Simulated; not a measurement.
# Timings for C3H8OSeSi2: r²SCAN, CCSD(T) and more

C3H8OSeSi2 (SMILES [SiH3]O[SiH]1C=CC[Se]1) has 15 atoms, and is taken here as neutral and with spin multiplicity 1. A run at the CCSD(T)/def2-SVP level (164 basis functions) needed 58 s, on 4 threads of an Arm Neoverse V1. Every run below took under a minute.

Neighbour distances include: Si–Se 2.29 Å, C–Se 1.99 Å, Si–O 1.66 to 1.67 Å, Si–C 1.86 Å. Single points, run with an electronic-structure code. Hardware for each run: 4 threads of an Arm Neoverse V1.
- MP2 (def2-TZVPP, 368 functions; 23 frozen orbitals): 15 s; energy −3172.27937 hartree, correlation energy −1.23104 hartree
- CCSD(T) (def2-SVP, 164 functions; 23 frozen orbitals): 58 s; energy −3171.41247 hartree, correlation energy −1.10125 hartree

No cost ratio is given, since the runs differ in settings.

Another geometry was used too. Neighbour distances include: Si–Se 2.28 Å, C–Se 1.98 Å, Si–O 1.61 to 1.63 Å, Si–C 1.88 Å. Single point, run with an electronic-structure code. Settings: def2-SVP (164 functions); no search from other starts. r²SCAN-D4 took 3.3 s on 4 threads of an Arm Neoverse V1. Result: energy −3174.19840 hartree.

The CCSD(T)/def2-SVP run was launched with `dft run input.yaml --threads 4 --pin off --max-ram 7830MiB --events-out events.jsonl --progress --plain --runs-dir runs`.

Each time is the wall time of a single run on a host shared with other jobs, which makes it rough. The program was a development build of December 2026, and later builds may differ in speed. Unless noted, its times include a search for a lower state from other starts. Results belong to these settings; their convergence is not shown here.
